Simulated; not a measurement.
CH6BNSi at 2 levels of theory: results, times and hardware

CH6BNSi (SMILES BC(=N)[SiH3]) has 10 atoms, and is taken here as neutral and with spin multiplicity 1. A geometry optimisation at the PBE0-D4/def2-TZVP level (166 basis functions) finished in 2.7 min, on 2 threads of an Arm Neoverse V2. Every run below took under five minutes.

Neighbour distances at the start include: Si–C 1.92 Å, C–N 1.30 Å, B–C 1.58 Å, Si–H 1.51 Å. Geometry optimisation, computed with an electronic-structure code. Settings: def2-TZVP (166 functions). PBE0-D4 took 2.7 min on 2 threads of an Arm Neoverse V2. Result: energy −410.54785 hartree, dipole 4.60 D.

Neighbour distances at the start include: Si–C 1.89 Å, C–N 1.30 Å, B–C 1.51 Å, Si–H 1.39 to 1.53 Å. Geometry optimisation, computed with an electronic-structure code. Settings: def2-SVP (90 functions). PBE-D4 took 16 s on 2 threads of an Arm Neoverse V2. Result: energy −410.23886 hartree, dipole 1.42 D.

The PBE0-D4/def2-TZVP run was launched with:
    dft run in.yaml --threads 2 --pin off --events-out ev --progress --plain --max-ram 4352MiB

Each time is the wall time of a single run on a host shared with other jobs, which makes it rough. The times of the program are those of a development build of December 2026. Unless noted, its times include a search for a lower state from other starts. Results belong to these settings; their convergence is not shown here.
